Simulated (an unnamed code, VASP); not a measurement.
# The cost of calculations on Pd3Ge

The system is a crystal of composition Pd3Ge. A relaxation of cell and atoms at the r²SCAN level (4 atoms, 6×6×6 k mesh) took 29 s in the unnamed code, on 1 thread of an Arm Neoverse V2.

Starting cell: 4 atoms, space group Pm-3m, edges of 3.708 Å, angles of 90°, 12.74 Å³ per atom. Relaxation of cell and atoms, computed with the unnamed code. Settings: plane waves to 500 eV with PAW; a 6×6×6 k mesh; no spin polarisation. r²SCAN took 29 s on 1 thread of an Arm Neoverse V2. Result: relaxed volume 14.78 Å³/atom, no gap.

Another cell: 4 atoms, space group Pm-3m, edges of 3.933 Å, angles of 90°, 15.21 Å³ per atom. Single point with field gradients, run with VASP 6.6.1. Settings: plane waves to 520 eV with PAW (Ge_d, Pd); a 10×10×10 k mesh; no spin polarisation; PBE. Result: no gap, pressure 0.0 GPa.

The r²SCAN run was launched with `dft run input.yaml --threads 1 --pin off --max-ram 2560MiB --backend cpu --events-out ev --progress --plain --runs-dir out`.

Times are wall-clock times, each measured once on a shared host, where other jobs can slow it. The unnamed code was a development build of December 2026, and later builds may differ in speed. The results hold for the settings shown, and need not be converged.
